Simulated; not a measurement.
# CH4ClGe: results and run times by method

CH4ClGe (SMILES Cl[CH2][GeH2-]) has 7 atoms, and is taken here with a charge of −1 and with spin multiplicity 1. A run at the r²SCAN-D4/def2-SVPD level (117 basis functions) needed 2.1 s, on 2 threads of an Intel Xeon Platinum 8259CL (Cascade Lake).

Neighbour distances: Ge–C 2.09 Å, C–Cl 1.79 Å, Ge–H 1.67 to 1.68 Å, C–H 1.09 Å. Single points, computed with an electronic-structure code. Each run used 2 threads of an Intel Xeon Platinum 8259CL (Cascade Lake).
- r²SCAN-D4 (def2-SVPD, 117 functions; no search from other starts): 2.1 s; energy −2577.23786 hartree, HOMO–LUMO gap 4.21 eV
- HF (STO-3G, 36 functions): 0.24 s; energy −2545.89434 hartree

No ratio is drawn from the two times, since the runs differ in settings.

The r²SCAN-D4/def2-SVPD run was launched with `dft run input.yaml --threads 2 --pin off --max-ram 4350MiB --events-out events.jsonl --progress --plain --runs-dir runs`.

Times are wall-clock times, each measured once on a host shared with other jobs, which makes it rough. The program was a development build of December 2026, and later builds may differ in speed. Unless noted, its times include a search for a lower state from other starts. Results belong to these settings; their convergence is not shown here.
